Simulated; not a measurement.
# What HF and r²SCAN cost for CH6O3Zr

CH6O3Zr has 11 atoms, and is taken here as neutral and with spin multiplicity 3, which need not be its ground state. A run at the r²SCAN-D4/def2-SVP level (117 basis functions) took 5.1 s, on 2 threads of an Intel Xeon Platinum 8488C (Sapphire Rapids). Every run below took under ten seconds.

Neighbour distances include: Zr–O 1.84 to 1.91 Å, Zr–C 2.48 Å, Zr–H 1.85 to 2.57 Å, O–H 0.96 Å. Single points, computed with an electronic-structure code. Settings: unrestricted. Each one ran with 2 threads of an Intel Xeon Platinum 8488C (Sapphire Rapids).
- r²SCAN-D4 (def2-SVP, 117 functions; no search from other starts; core potential): 5.1 s; energy −314.11233 hartree
- HF (STO-3G, 53 functions): 2.6 s; energy −3765.72138 hartree

No cost ratio is given, since the runs differ in settings.

The r²SCAN-D4/def2-SVP run was launched with `dft run input.yaml --threads 2 --pin off --max-ram 5220MiB --events-out events.jsonl --progress --plain --runs-dir runs`.

Each time is the wall time of a single run on a host shared with other jobs, which makes it rough. The times of the program are those of a development build of December 2026. Unless noted, its times include a search for a lower state from other starts. Results belong to these settings; their convergence is not shown here.
